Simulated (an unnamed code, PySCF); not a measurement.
# The cost of calculations on C9H12

C9H12 (SMILES CCCc1ccccc1) has 21 atoms, and is taken here as neutral and with spin multiplicity 1. A run at the CCSD(T)/def2-TZVPP level (447 basis functions) took 30 s in the unnamed code, on one NVIDIA H100 GPU and 2 threads of an AMD EPYC 7R13 (Zen 3).

Neighbour distances: C–C 1.39 to 1.53 Å, C–H 1.08 to 1.10 Å. Single points, run with the unnamed code. Each run used one NVIDIA H100 GPU and 2 threads of an AMD EPYC 7R13 (Zen 3).

| Method | Basis | Energy (hartree) | Correlation energy (hartree) | HOMO–LUMO gap (eV) | Dipole (D) | Wall time | Notes |
| --- | --- | --- | --- | --- | --- | --- | --- |
| LDA | def2-TZVPP (447 functions) | −347.04166 | – | 4.86 | – | 2.7 s |  |
| revPBE-D4 | def2-TZVPP (447 functions) | −350.27539 | – | 4.93 | – | 3.4 s |  |
| B97M-V | def2-TZVPP (447 functions) | −350.33956 | – | 5.29 | – | 4.0 s |  |
| r²SCAN-D4 | def2-TZVPP (447 functions) | −350.10877 | – | 5.26 | 0.42 | 3.9 s | also forces |
| HSE06-D4 | def2-TZVPP (447 functions) | −349.88209 | – | 6.02 | – | 3.2 s |  |
| PBE0-D4 | def2-TZVPP (447 functions) | −349.90446 | – | 6.79 | – | 3.1 s |  |
| r²SCAN0-D4 | def2-TZVPP (447 functions) | −350.07775 | – | 7.01 | – | 4.6 s |  |
| PBE-QIDH | def2-TZVPP (447 functions) | −349.83464 | – | – | – | 5.5 s | 9 frozen orbitals |
| MP2 | def2-QZVPP (873 functions) | −349.51483 | −1.56695 | – | – | 14 s | 9 frozen orbitals |
| RPA@PBE | def2-TZVPP (447 functions) | −350.24679 | −2.39047 | – | – | 8.0 s | 9 frozen orbitals |
| CCSD(T) | def2-TZVPP (447 functions) | −349.53506 | −1.60224 | – | – | 30 s | 9 frozen orbitals |

No ratio to LDA/def2-TZVPP is drawn for the higher levels, because of different settings or a GPU on a shared host.

Another geometry was used too. Neighbour distances: C–C 1.39 to 1.53 Å, C–H 1.09 to 1.10 Å. NMR calculations, computed with PySCF 2.14.0 (with in-house routines). Settings: pcSseg-1 (213 functions); density fitting. Each run used 1 thread of an Arm Neoverse V2.

| Method | Mean C shielding (ppm) | Mean H shielding (ppm) | HOMO–LUMO gap (eV) | Notes |
| --- | --- | --- | --- | --- |
| B97-D | 82.0 | 27.53 | 4.96 |  |
| WP04 | 71.4 | 27.70 | 5.87 | continuum solvent, chloroform |

The CCSD(T)/def2-TZVPP run was launched with `dft run in.yaml --threads 2 --pin off --events-out ev --progress --plain --max-ram 22528MiB --backend cuda --devices 0, --max-vram 18GiB`.

Times are wall-clock times, each measured once on a host shared with other jobs, which makes it rough. Other jobs may have used the GPU too. The times of the unnamed code are those of a development build of December 2026. Unless noted, its times include a search for a lower state from other starts. The results hold for the settings shown, and need not be converged.
